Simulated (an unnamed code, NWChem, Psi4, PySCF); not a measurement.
# SnH3 at 20 levels of theory: results, times and hardware

SnH3 (SMILES [SnH3-]) has 4 atoms, and is taken here with a charge of −1 and with spin multiplicity 1.

Neighbour distances: Sn–H 1.95 Å. Single points, computed with the unnamed code. Settings: STO-3G (30 functions). Each run used 1 thread of an AMD EPYC 9R45 (Zen 5).

| Method | Energy (hartree) | Correlation energy (hartree) | Wall time | Notes |
| --- | --- | --- | --- | --- |
| PBE | −5966.29719 | – | 0.60 s |  |
| revPBE | −5966.57642 | – | 0.58 s |  |
| r²SCAN | −5967.09751 | – | 1.2 s |  |
| HF | −5964.78851 | – | 0.24 s |  |
| B3LYP | −5966.92119 | – | 0.77 s |  |
| HSE06 | −5966.64947 | – | 0.72 s |  |
| PBE0 | −5966.62921 | – | 0.62 s |  |
| B2PLYP | −5966.41319 | – | 0.84 s | 18 frozen orbitals |
| MP2 | −5964.83118 | −0.04267 | 0.24 s | 18 frozen orbitals |
| RPA@PBE | −5964.89037 | −0.11410 | 0.80 s | 18 frozen orbitals |
| CCSD(T) | −5964.85531 | −0.06680 | 0.28 s | 18 frozen orbitals |
| CCSDT | −5964.85539 | −0.06689 | 0.32 s | 18 frozen orbitals |
| CCSDT(Q) | −5964.85538 | −0.06687 | 0.34 s | 18 frozen orbitals |
| CCSDTQ | −5964.85537 | −0.06686 | 3.6 s | 18 frozen orbitals |
| full CI | −5964.85537 | – | 0.32 s | 18 frozen orbitals |

No ratio to PBE is drawn for the higher levels, because of different settings or a very short run.

The geometry is the same as above. Single points, computed with PySCF 2.14.0. Settings: SBKJC (14 functions); core potential. Each one ran with 1 thread of an AMD EPYC 7R43 (Zen 3).

| Method | Energy (hartree) | Correlation energy (hartree) | HOMO–LUMO gap (eV) |
| --- | --- | --- | --- |
| PBE | −5.18019 | – | 4.40 |
| r²SCAN | −5.17925 | – | 4.88 |
| PBE0 | −5.17520 | – | 5.89 |
| B2PLYP | −5.11202 | – | – |
| MP2 | −5.01823 | −0.05288 | – |
| CISD | −5.03902 | −0.07367 | – |
| CCSD(T) | −5.04385 | −0.07851 | – |
| CCSDT | −5.04417 | −0.07882 | – |

At the same numerical settings on the same kind of machine, B2PLYP took about as long as r²SCAN. No ratio to r²SCAN is drawn for the other higher levels, because of a very short run. The highest filled level lies above zero in at least one run, where the extra charge is then held only by the finite basis.

The geometry is the same as above. Single points, run with NWChem 7.3.0.

| Method | Basis | Energy (hartree) | Correlation energy (hartree) | HOMO–LUMO gap (eV) | Hardware | Notes |
| --- | --- | --- | --- | --- | --- | --- |
| BLYP | 3-21G (37 functions) | −6000.59479 | – | 4.29 | 1 thread, AMD EPYC 9R45 (Zen 5) | also forces |
| HF | 3-21G (37 functions) | −5997.97377 | – | – | 1 thread, AMD EPYC 9R45 (Zen 5) | also forces |
| B3LYP | 3-21G (37 functions) | −6000.62435 | – | 5.56 | 1 thread, AMD EPYC 9R45 (Zen 5) | also forces |
| PBE-QIDH | 6-31G*/LANL2DZ (14 functions) | −5.21044 | – | – | 1 thread, AMD EPYC 7B13 (Zen 3) | core potential; Cartesian functions |
| MP2 | STO-3G (30 functions) | −5964.83118 | −0.04267 | – | 1 thread, AMD EPYC 9R45 (Zen 5) | 18 frozen orbitals; also forces |

No ratio to BLYP/3-21G is drawn for B3LYP/3-21G, PBE-QIDH/6-31G*/LANL2DZ or MP2/STO-3G, because of different hardware or settings or a very short run. The highest filled level lies above zero in at least one run, where the extra charge is then held only by the finite basis.

The geometry is the same as above. Single points, run with Psi4 1.11. Settings: core potential.

| Method | Basis | Energy (hartree) | Correlation energy (hartree) | HOMO–LUMO gap (eV) | Hardware | Notes |
| --- | --- | --- | --- | --- | --- | --- |
| ωB97M-V | def2-TZVPPD (107 functions) | −216.03204 | – | 7.46 | 1 thread, Intel Xeon Platinum 8259CL (Cascade Lake) |  |
| B2PLYP | def2-TZVPPD (107 functions) | −215.88045 | – | – | 1 thread, Intel Xeon Platinum 8259CL (Cascade Lake) | 4 frozen orbitals; density fitting for correlation |
| CISD | def2-SV(P) (32 functions) | −215.18997 | −0.13961 | – | 1 thread, Intel Xeon Platinum 8488C (Sapphire Rapids) | no frozen orbitals |
| CCSD | def2-TZVPPD (107 functions) | −215.43774 | −0.37042 | – | 1 thread, Intel Xeon 6975P-C (Granite Rapids) | 4 frozen orbitals |

No ratio to ωB97M-V/def2-TZVPPD is drawn for B2PLYP/def2-TZVPPD, CISD/def2-SV(P) or CCSD/def2-TZVPPD, since the runs differ in hardware or settings.

The CCSD/def2-TZVPPD run was launched with `python h3sn.py`.

Each time is the wall time of a single run on a host shared with other jobs, which makes it rough. The times of the unnamed code are those of a development build of December 2026. Unless noted, its times include a search for a lower state from other starts. Results belong to these settings; their convergence is not shown here.
